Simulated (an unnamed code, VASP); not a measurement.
# Timings for LaB3N4: PBE, HSE06 and more

The system is a crystal of composition LaB3N4. A run at the HSE06 level (8 atoms, 6×6×2 k mesh) took 63 s in the unnamed code, on 4 threads of an Arm Neoverse V1.

Cell: 8 atoms, space group P3m1, edges of 2.813, 2.813 and 10.107 Å, angles of 90°, 90° and 120°, 8.66 Å³ per atom. Single points with forces, stress and bands on a path, computed with the unnamed code. Settings: no spin polarisation. Each run used 4 threads of an Arm Neoverse V1.
- PBE (plane waves to 420 eV with PAW; 12×12×4 mesh): 7.6 s; no gap, pressure 2.5 GPa, largest force 0.195 eV/Å
- r²SCAN (plane waves to 500 eV with PAW; 12×12×4 mesh): 13 s; no gap, pressure 0.0 GPa, largest force 0.028 eV/Å
- HSE06 (plane waves to 420 eV with PAW; 6×6×2 mesh): 63 s; no gap, pressure −2.9 GPa, largest force 1.122 eV/Å

No ratio to PBE is drawn for r²SCAN or HSE06, since the runs differ in settings.

Starting cell: 8 atoms, space group P3m1, edges of 2.819, 2.819 and 10.157 Å, angles of 90°, 90° and 120°, 8.74 Å³ per atom. Relaxation of cell and atoms, computed with VASP 6.6.1. Settings: plane waves to 600 eV with PAW (B, La, N); a 12×12×2 k mesh; no spin polarisation; r²SCAN. Result: relaxed volume 8.66 Å³/atom, no gap.

The HSE06 run was launched with `dft run input.yaml --threads 4 --pin off --max-ram 6451MiB --backend cpu --events-out ev --progress --plain --runs-dir out`.

Each time is the wall time of a single run on a shared host, where other jobs can slow it. The times of the unnamed code are those of a development build of December 2026. Results belong to these settings; their convergence is not shown here.
